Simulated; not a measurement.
# CHSi2 at 2 levels of theory: results, times and hardware

CHSi2 (SMILES [CH-]=[Si]=[Si]) has 4 atoms, and is taken here with a charge of −1 and with spin multiplicity 1. A run at the r²SCAN-D4/def2-SVPD level (76 basis functions) finished in 0.60 s, on 2 threads of an Intel Xeon 6975P-C (Granite Rapids). Every run below took under ten seconds.

Neighbour distances: Si–Si 2.14 Å, Si–C 1.73 Å, C–H 1.12 Å. Single points, run with an electronic-structure code. Each run used 2 threads of an Intel Xeon 6975P-C (Granite Rapids).

| Method | Basis | Energy (hartree) | HOMO–LUMO gap (eV) | Wall time | Notes |
| --- | --- | --- | --- | --- | --- |
| r²SCAN-D4 | def2-SVPD (76 functions) | −617.26383 | 0.15 | 0.60 s | no search from other starts |
| HF | STO-3G (24 functions) | −608.68074 | – | 0.08 s |  |

No cost ratio is given, since the runs differ in settings. The highest filled level lies above zero in at least one run, where the extra charge is then held only by the finite basis.

The r²SCAN-D4/def2-SVPD run was launched with `dft run input.yaml --threads 2 --pin off --max-ram 4350MiB --events-out events.jsonl --progress --plain --runs-dir runs`.

Times are wall-clock times, each measured once on a host shared with other jobs, which makes it rough. The times of the program are those of a development build of December 2026. Unless noted, its times include a search for a lower state from other starts. The results hold for the settings shown, and need not be converged.
